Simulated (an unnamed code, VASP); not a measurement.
# What PBEsol and HSE06 cost for PbSe

The system is a periodic cell of composition PbSe. A run at the HSE06 level (64 atoms, 1×1×1 k mesh) finished in 91 s in the unnamed code, on one NVIDIA H100 GPU and 4 threads of an AMD EPYC 7R13 (Zen 3).

Cell: 64 atoms, space group Fm-3m, edges of 12.200 Å, angles of 90°, 28.37 Å³ per atom. Single points with forces, populations and analysis of states, computed with the unnamed code. Settings: a 1×1×1 k mesh; no spin polarisation. Hardware for each run: one NVIDIA H100 GPU and 4 threads of an AMD EPYC 7R13 (Zen 3).
- PBEsol (plane waves to 420 eV with PAW; also stress): 5.8 s; gap 0.11 eV
- r²SCAN (plane waves to 500 eV with PAW): 9.5 s; gap 0.52 eV
- HSE06 (plane waves to 420 eV with PAW; also fields on a grid): 91 s; gap 0.71 eV

No ratio to PBEsol is drawn for r²SCAN or HSE06, since the runs differ in settings. The gap is 0.60 eV wider with HSE06 than with PBEsol.

The cell is the same as above. Single points, computed with VASP 6.6.1. Settings: plane waves to 520 eV with PAW (Pb_d, Se); a 1×1×1 k mesh; no spin polarisation.
- PBEsol: pressure 2.2 GPa
- r²SCAN (also fields on a grid): pressure 4.9 GPa
- HSE06 (PRECFOCK = Fast): pressure 4.6 GPa

The HSE06 (unnamed code) run was launched with `dft run in.yaml --threads 4 --pin off --max-ram 42750MiB --runs-dir r --events-out ev --progress --plain --backend cuda --devices 0, --max-vram 37GiB`.

Each time is the wall time of a single run on a host shared with other jobs, which makes it rough. Other jobs may have used the GPU too. The times of the unnamed code are those of a development build of December 2026. Gaps are read on the k mesh, which can miss the band edges. Results belong to these settings; their convergence is not shown here.
